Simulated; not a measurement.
# GeSiCl: results and run times by method

GeSiCl has 3 atoms, and is taken here with a charge of +1 and with spin multiplicity 5, which need not be its ground state. A run at the CCSDT(Q)/cc-pVTZ level (111 basis functions) needed 89 s, on one NVIDIA H100 GPU and 2 threads of an AMD EPYC 7R13 (Zen 3).

Neighbour distances: Ge–Cl 2.19 Å, Ge–Si 2.41 Å. Single points, computed with an electronic-structure code.

| Method | Basis | Energy (hartree) | Correlation energy (hartree) | Wall time | Hardware | Notes |
| --- | --- | --- | --- | --- | --- | --- |
| BLYP | cc-pVTZ (111 functions) | −2826.39944 | – | 7.5 s | 1 × NVIDIA H100 + 2 threads, AMD EPYC 7R13 (Zen 3) | unrestricted |
| PBE | cc-pVTZ (111 functions) | −2825.69081 | – | 19 s | 1 × NVIDIA H100 + 2 threads, AMD EPYC 7R13 (Zen 3) | unrestricted |
| r²SCAN | cc-pVTZ (111 functions) | −2826.26890 | – | 15 s | 1 × NVIDIA H100 + 2 threads, AMD EPYC 7R13 (Zen 3) | unrestricted; also forces |
| HF | cc-pVTZ (111 functions) | −2823.50303 | – | 15 s | 1 thread, AMD EPYC 7R13 (Zen 3) | unrestricted |
| B3LYP | cc-pVTZ (111 functions) | −2826.40352 | – | 6.0 s | 1 × NVIDIA H100 + 2 threads, AMD EPYC 7R13 (Zen 3) | unrestricted |
| PBE0 | cc-pVTZ (111 functions) | −2825.79821 | – | 6.0 s | 1 × NVIDIA H100 + 2 threads, AMD EPYC 7R13 (Zen 3) | unrestricted; also forces |
| ωB97M-V | cc-pVDZ (63 functions) | −2826.07298 | – | 16 s | 1 thread, Intel Xeon Platinum 8488C (Sapphire Rapids) | unrestricted; also forces |
| B2PLYP | cc-pVTZ (111 functions) | −2825.66838 | – | 6.0 s | 1 × NVIDIA H100 + 2 threads, AMD EPYC 7R13 (Zen 3) | 24 frozen orbitals; unrestricted |
| RPA@PBE | cc-pVTZ (111 functions) | −2824.03212 | −0.58581 | 9.0 s | 1 × NVIDIA H100 + 2 threads, AMD EPYC 7R13 (Zen 3) | 24 frozen orbitals; unrestricted |
| BCCD(T) | cc-pVTZ (111 functions) | −2823.86327 | −0.36404 | 26 s | 1 × NVIDIA H100 + 2 threads, AMD EPYC 7R13 (Zen 3) | 24 frozen orbitals; restricted open-shell |
| CCSDT(Q) | cc-pVTZ (111 functions) | −2823.86758 | −0.36454 | 89 s | 1 × NVIDIA H100 + 2 threads, AMD EPYC 7R13 (Zen 3) | 24 frozen orbitals; unrestricted |

No ratio to PBE/cc-pVTZ is drawn for the higher levels, because of different hardware or settings or searches for a lower state. The T1 diagnostic reaches 0.063, so coupled cluster is less dependable here than usual. A busy host probably lengthened several of these runs.

The CCSDT(Q)/cc-pVTZ run was launched with `dft run in.yaml --threads 2 --pin off --events-out ev --progress --plain --max-ram 24576MiB --backend cuda --devices 0, --max-vram 18GiB`.

Times are wall-clock times, each measured once on a shared host, where other jobs can slow it. Other jobs may have used the GPU too. The program was a development build of December 2026, and later builds may differ in speed. Unless noted, its times include a search for a lower state from other starts. The results hold for the settings shown, and need not be converged.
